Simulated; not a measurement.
# CH7ClGeSi: results and run times by method

CH7ClGeSi (SMILES C[SiH](Cl)[GeH3]) has 11 atoms, and is taken here as neutral and with spin multiplicity 1. A run at the CCSD(T)/def2-TZVPP level (261 basis functions) finished in 2.6 min, on 4 threads of an Arm Neoverse V2. Every run below took under five minutes.

Neighbour distances include: Ge–Si 2.38 Å, Si–Cl 2.07 Å, Si–C 1.86 Å, Ge–H 1.54 Å. Single points, run with an electronic-structure code. Each run used 4 threads of an Arm Neoverse V2.

| Method | Basis | Energy (hartree) | Correlation energy (hartree) | HOMO–LUMO gap (eV) | Dipole (D) | Wall time | Notes |
| --- | --- | --- | --- | --- | --- | --- | --- |
| BLYP-D4 | def2-TZVPP (261 functions) | −2869.14327 | – | 5.88 | – | 1.9 s |  |
| revPBE-D4 | def2-TZVPP (261 functions) | −2868.81817 | – | 5.90 | – | 1.9 s |  |
| B97M-V | def2-TZVPP (261 functions) | −2868.53893 | – | 6.44 | – | 9.5 s |  |
| r²SCAN-D4 | def2-TZVPP (261 functions) | −2869.02471 | – | 6.43 | 1.75 | 4.7 s | also forces |
| HF | cc-pVTZ-DK (239 functions) | −2889.61586 | – | – | – | 9.5 s |  |
| HSE06-D4 | def2-TZVPP (261 functions) | −2868.51671 | – | 7.09 | – | 3.5 s |  |
| PBE0-D4 | def2-TZVPP (261 functions) | −2868.53423 | – | 7.85 | – | 3.3 s |  |
| ωB97X-V | def2-TZVPP (261 functions) | −2868.80050 | – | 12.18 | – | 8.0 s |  |
| PBE-QIDH | def2-TZVPP (261 functions) | −2868.02697 | – | – | – | 5.5 s | 20 frozen orbitals |
| MP2 | def2-QZVPP (496 functions) | −2866.97270 | −1.06137 | – | – | 21 s | 20 frozen orbitals |
| RPA@PBE | def2-TZVPP (261 functions) | −2867.07066 | −1.29085 | – | – | 4.2 s | 20 frozen orbitals |
| CCSD(T) | def2-TZVPP (261 functions) | −2866.68893 | −0.84348 | – | – | 2.6 min | 20 frozen orbitals |

With matching settings and hardware, PBE-QIDH/def2-TZVPP took about 2.8 times as long as BLYP-D4/def2-TZVPP, RPA@PBE/def2-TZVPP about 2.2 times and CCSD(T)/def2-TZVPP about 80 times. No ratio to BLYP-D4/def2-TZVPP is drawn for r²SCAN-D4/def2-TZVPP or MP2/def2-QZVPP, since the runs differ in settings.

The CCSD(T)/def2-TZVPP run was launched with `dft run in.yaml --threads 4 --pin off --events-out ev --progress --plain --max-ram 10444MiB`.

Times are wall-clock times, each measured once on a host shared with other jobs, which makes it rough. The program was a development build of December 2026, and later builds may differ in speed. Unless noted, its times include a search for a lower state from other starts. The results hold for the settings shown, and need not be converged.
